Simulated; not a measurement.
# What PBE and CCSD(T) cost for CH5BGeO2

CH5BGeO2 (SMILES [OH][GeH]1[BH]O[CH2]1) has 10 atoms, and is taken here as neutral and with spin multiplicity 1. A run at the CCSD(T)/def2-TZVPP level (242 basis functions) needed 3.7 min, on 4 threads of an Arm Neoverse V1. Every run below took under five minutes.

Neighbour distances include: Ge–O 1.79 Å, Ge–C 2.01 Å, B–Ge 2.08 Å, C–O 1.46 Å. Single points, run with an electronic-structure code. Each one ran with 4 threads of an Arm Neoverse V1.

| Method | Basis | Energy (hartree) | Correlation energy (hartree) | HOMO–LUMO gap (eV) | Dipole (D) | Wall time | Notes |
| --- | --- | --- | --- | --- | --- | --- | --- |
| PBE-D4 | def2-TZVPP (242 functions) | −2292.95906 | – | 3.89 | 1.95 | 2.7 s | also forces |
| r²SCAN-D4 | def2-TZVPP (242 functions) | −2293.39873 | – | 4.41 | 1.98 | 5.5 s | also forces |
| PBE0-D4 | def2-TZVPP (242 functions) | −2293.02044 | – | 6.07 | – | 3.4 s |  |
| ωB97M-V | def2-TZVPP (242 functions) | −2293.32890 | – | 10.17 | 2.09 | 12 s | also forces |
| ωB97X-V | def2-TZVPP (242 functions) | −2293.26472 | – | 10.56 | – | 8.5 s |  |
| B2PLYP | def2-TZVPP (242 functions) | −2292.99533 | – | – | – | 6.0 s | 13 frozen orbitals |
| MP2 | def2-QZVPP (467 functions) | −2292.02444 | −1.31259 | – | – | 24 s | 13 frozen orbitals |
| CCSD(T) | def2-TZVPP (242 functions) | −2291.71619 | −1.05639 | – | – | 3.7 min | 13 frozen orbitals |

At the same numerical settings on the same kind of machine, r²SCAN-D4/def2-TZVPP took about 2.0 times as long as PBE-D4/def2-TZVPP, and ωB97M-V/def2-TZVPP about 4.4 times. No ratio to PBE-D4/def2-TZVPP is drawn for the other higher levels, since the runs differ in settings.

The CCSD(T)/def2-TZVPP run was launched with `dft run in.yaml --threads 4 --pin off --events-out ev --progress --plain --max-ram 10444MiB`.

Times are wall-clock times, each measured once on a host shared with other jobs, which makes it rough. The program was a development build of December 2026, and later builds may differ in speed. Unless noted, its times include a search for a lower state from other starts. Results belong to these settings; their convergence is not shown here.
